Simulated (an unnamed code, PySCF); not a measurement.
The cost of calculations on C3H7GeN3O

C3H7GeN3O (SMILES COc1ncn[n]1[GeH3]) has 15 atoms, and is taken here as neutral and with spin multiplicity 1. A run at the CCSD(T)/def2-SVP level (165 basis functions) needed 88 s in the unnamed code, on 4 threads of an Arm Neoverse V1.

Neighbour distances include: Ge–N 1.88 Å, C–O 1.33 to 1.43 Å, N–N 1.38 Å, C–N 1.31 to 1.37 Å. Single points, run with the unnamed code. Hardware for each run: 4 threads of an Arm Neoverse V1.

Method   Basis                       Energy (hartree)  Correlation energy (hartree)  Wall time  Notes
MP2      def2-TZVPP (363 functions)  −2432.94668       −1.57167                      20 s       16 frozen orbitals
CCSD(T)  def2-SVP (165 functions)    −2432.08231       −1.38151                      88 s       16 frozen orbitals

No ratio is drawn from the two times, since the runs differ in settings.

Another geometry was used too. Neighbour distances include: Ge–N 1.83 Å, C–O 1.33 to 1.42 Å, N–N 1.36 Å, C–N 1.30 to 1.36 Å. NMR calculation with field gradients and fields on a grid, run with PySCF 2.14.0 (with in-house routines). Settings: pcSseg-1 (195 functions); density fitting; PBE0. Result: mean C shielding 58.0 ppm, mean H shielding 26.73 ppm, HOMO–LUMO gap 7.42 eV.

Neighbour distances include: Ge–N 1.83 Å, C–O 1.33 to 1.42 Å, N–N 1.36 Å, C–N 1.30 to 1.36 Å. Single point, run with the unnamed code. Settings: def2-SVP (165 functions); no search from other starts. r²SCAN-D4 took 2.5 s on 4 threads of an Arm Neoverse V1. Result: energy −2434.26744 hartree.

The CCSD(T)/def2-SVP run was launched with:
    dft run input.yaml --threads 4 --pin off --max-ram 7830MiB --events-out events.jsonl --progress --plain --runs-dir runs

Each time is the wall time of a single run on a host shared with other jobs, which makes it rough. The times of the unnamed code are those of a development build of December 2026. Unless noted, its times include a search for a lower state from other starts. The results hold for the settings shown, and need not be converged.
